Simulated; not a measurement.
PH5Te at 10 levels of theory: results, times and hardware

PH5Te (SMILES P.[TeH2]) has 7 atoms, and is taken here as neutral and with spin multiplicity 1. A run at the CCSD(T)/def2-TZVPPD level (192 basis functions) took 44 s, on 2 threads of an Intel Xeon Platinum 8488C (Sapphire Rapids). Every run below took under a minute.

Neighbour distances: Te–H 1.65 to 1.66 Å, P–H 1.42 Å. No bond of normal length joins H2Te and PH3, which come within 3.62 Å. Single points, computed with an electronic-structure code. Settings: core potential. Each run used 2 threads of an Intel Xeon Platinum 8488C (Sapphire Rapids).

Method     Basis                        Energy (hartree)  Correlation energy (hartree)  HOMO–LUMO gap (eV)  Wall time  Notes
BLYP-D4    def2-TZVPPD (192 functions)  −612.30925        –                             –                   1.7 s
PBE-D4     def2-TZVPPD (192 functions)  −612.18961        –                             –                   1.6 s
B97M-V     def2-TZVPPD (192 functions)  −612.26878        –                             –                   6.0 s
r²SCAN-D4  def2-TZVPPD (192 functions)  −612.43774        –                             –                   2.4 s
HSE06-D4   def2-TZVPPD (192 functions)  −612.23208        –                             –                   2.1 s
PBE0-D4    def2-TZVPPD (192 functions)  −612.24194        –                             5.83                2.0 s
ωB97M-V    def2-TZVPPD (192 functions)  −612.29193        –                             –                   5.5 s
B2PLYP     def2-TZVPPD (192 functions)  −612.05636        –                             –                   4.0 s      9 frozen orbitals
MP2        def2-QZVPPD (332 functions)  −611.47437        −0.82588                      –                   9.0 s      9 frozen orbitals
CCSD(T)    def2-TZVPPD (192 functions)  −611.32576        −0.68912                      –                   44 s       9 frozen orbitals

With matching settings and hardware, ωB97M-V/def2-TZVPPD took about 3.4 times as long as PBE-D4/def2-TZVPPD, B2PLYP/def2-TZVPPD about 2.5 times and CCSD(T)/def2-TZVPPD about 27 times. No ratio to PBE-D4/def2-TZVPPD is drawn for MP2/def2-QZVPPD, since the runs differ in settings.

The CCSD(T)/def2-TZVPPD run was launched with:
    dft run in.yaml --threads 2 --pin off --events-out ev --progress --plain --max-ram 5222MiB

Each time is the wall time of a single run on a host shared with other jobs, which makes it rough. The program was a development build of December 2026, and later builds may differ in speed. Unless noted, its times include a search for a lower state from other starts. Results belong to these settings; their convergence is not shown here.
